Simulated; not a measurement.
# The cost of calculations on GaSi2NH3

GaSi2NH3 (SMILES [SiH3][N]1[Si][Ga]1) has 7 atoms, and is taken here as neutral and with spin multiplicity 2. A run at the CCSD(T)/def2-SVP level (97 basis functions) took 21 s, on 2 threads of an Intel Xeon Platinum 8259CL (Cascade Lake). Every run below took under a minute.

Neighbour distances: Ga–Si 2.74 Å, Ga–N 2.05 Å, Si–N 1.69 to 1.75 Å, Si–H 1.50 Å. Single points, computed with an electronic-structure code. Settings: unrestricted. Each run used 2 threads of an Intel Xeon Platinum 8259CL (Cascade Lake).
- PBE0 (def2-TZVPD, 204 functions; also forces): 18 s; energy −2559.87882 hartree, dipole 0.11 D
- MP2 (def2-TZVPP, 205 functions; 20 frozen orbitals): 26 s; energy −2557.98923 hartree, correlation energy −0.61748 hartree
- CCSD(T) (def2-SVP, 97 functions; 20 frozen orbitals): 21 s; energy −2557.42919 hartree, correlation energy −0.58063 hartree

No ratio to PBE0/def2-TZVPD is drawn for MP2/def2-TZVPP or CCSD(T)/def2-SVP, since the runs differ in settings.

Another geometry was used too. Neighbour distances: Ga–Si 2.62 Å, Ga–N 2.06 Å, Si–N 1.72 Å, Si–H 1.47 Å. Single point, run with an electronic-structure code. Settings: def2-SVP (97 functions); unrestricted; no search from other starts. r²SCAN-D4 took 4.8 s on 2 threads of an Intel Xeon Platinum 8259CL (Cascade Lake). Result: energy −2559.83124 hartree.

The CCSD(T)/def2-SVP run was launched with `dft run input.yaml --threads 2 --pin off --max-ram 4350MiB --events-out events.jsonl --progress --plain --runs-dir runs`.

Times are wall-clock times, each measured once on a shared host, where other jobs can slow it. The program was a development build of December 2026, and later builds may differ in speed. Unless noted, its times include a search for a lower state from other starts. The results hold for the settings shown, and need not be converged.
